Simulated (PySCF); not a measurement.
# C4H6AsBO at 2 levels of theory: results, times and hardware

C4H6AsBO (SMILES [AsH2]Bc1ccco1) has 13 atoms, and is taken here as neutral and with spin multiplicity 1. An NMR calculation at the PBE0/pcSseg-1 level (173 basis functions) took 52 s in PySCF, on 1 thread of an Arm Neoverse N1. Every run below took under a minute.

Neighbour distances include: B–As 1.99 Å, C–O 1.33 to 1.37 Å, C–C 1.37 to 1.41 Å, B–C 1.52 Å. NMR calculations with field gradients and a triplet excitation, computed with PySCF 2.14.0 (with in-house routines). Settings: density fitting. Each one ran with 1 thread of an Arm Neoverse N1.
- OLYP (pcSseg-0, 91 functions): 22 s; mean C shielding 44.5 ppm, mean H shielding 27.23 ppm, HOMO–LUMO gap 3.13 eV
- PBE0 (pcSseg-1, 173 functions; also fields on a grid): 52 s; mean C shielding 40.0 ppm, mean H shielding 25.57 ppm, HOMO–LUMO gap 4.89 eV

No ratio is drawn from the two times, since the runs differ in settings.

Times are wall-clock times, each measured once on a shared host, where other jobs can slow it. The results hold for the settings shown, and need not be converged.
